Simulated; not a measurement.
# The cost of calculations on DyN

The system is a crystal of composition DyN. A run at the r²SCAN+U level (2 atoms, 9×9×9 k mesh) took 5.3 min, on 2 threads of an Arm Neoverse N1.

Cell: 2 atoms, space group R-3m, edges of 4.287 Å, angles of 34.3°, 11.15 Å³ per atom. Single points with forces, stress and populations, computed with an electronic-structure code. Settings: a 9×9×9 k mesh.
- LDA+U (plane waves to 420 eV with PAW; U = 1 eV on Dy; no spin polarisation): 6.4 s on 2 threads of an Intel Xeon Platinum 8259CL (Cascade Lake); no gap, pressure 11.2 GPa
- PBE+U (plane waves to 420 eV with PAW; U = 2 eV on Dy; spin-polarised): 7.9 s on 2 threads of an Arm Neoverse V2; no gap, pressure 50.5 GPa, net moment 4.35 μB
- r²SCAN+U (plane waves to 500 eV with PAW; U = 2 eV on Dy; spin-polarised; also fields on a grid): 5.3 min on 2 threads of an Arm Neoverse N1; no gap, pressure 54.4 GPa, net moment 4.42 μB

No ratio to PBE+U is drawn for r²SCAN+U, since the runs differ in hardware and settings.

The r²SCAN+U run was launched with `dft run input.yaml --threads 2 --pin off --max-ram 3072MiB --backend cpu --events-out ev --progress --plain --runs-dir out`.

Each time is the wall time of a single run on a shared host, where other jobs can slow it. The program was a development build of December 2026, and later builds may differ in speed. With spin, its times can include a search for a lower state. Some runs may not have reached the lowest state. The results hold for the settings shown, and need not be converged.
